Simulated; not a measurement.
# How long does r²SCAN take for BSi3NH10?

BSi3NH10 (SMILES B[SiH2]N([SiH3])[SiH3]) has 15 atoms, and is taken here as neutral and with spin multiplicity 1. A run at the r²SCAN-D4/def2-SVP level (132 basis functions) took 1.5 s, on 2 threads of an Intel Xeon 6975P-C (Granite Rapids).

Neighbour distances: Si–N 1.74 to 1.78 Å, B–Si 1.95 Å, Si–H 1.46 to 1.47 Å, B–H 1.17 Å. Single points, run with an electronic-structure code. Each one ran with 2 threads of an Intel Xeon 6975P-C (Granite Rapids).

| Method | Basis | Energy (hartree) | HOMO–LUMO gap (eV) | Wall time | Notes |
| --- | --- | --- | --- | --- | --- |
| r²SCAN-D4 | def2-SVP (132 functions) | −953.61845 | 3.13 | 1.5 s | no search from other starts |
| HF | STO-3G (47 functions) | −940.76843 | – | 0.20 s |  |

No cost ratio is given, since the runs differ in settings.

The r²SCAN-D4/def2-SVP run was launched with `dft run input.yaml --threads 2 --pin off --max-ram 5220MiB --events-out events.jsonl --progress --plain --runs-dir runs`.

Each time is the wall time of a single run on a shared host, where other jobs can slow it. The program was a development build of December 2026, and later builds may differ in speed. Unless noted, its times include a search for a lower state from other starts. Results belong to these settings; their convergence is not shown here.
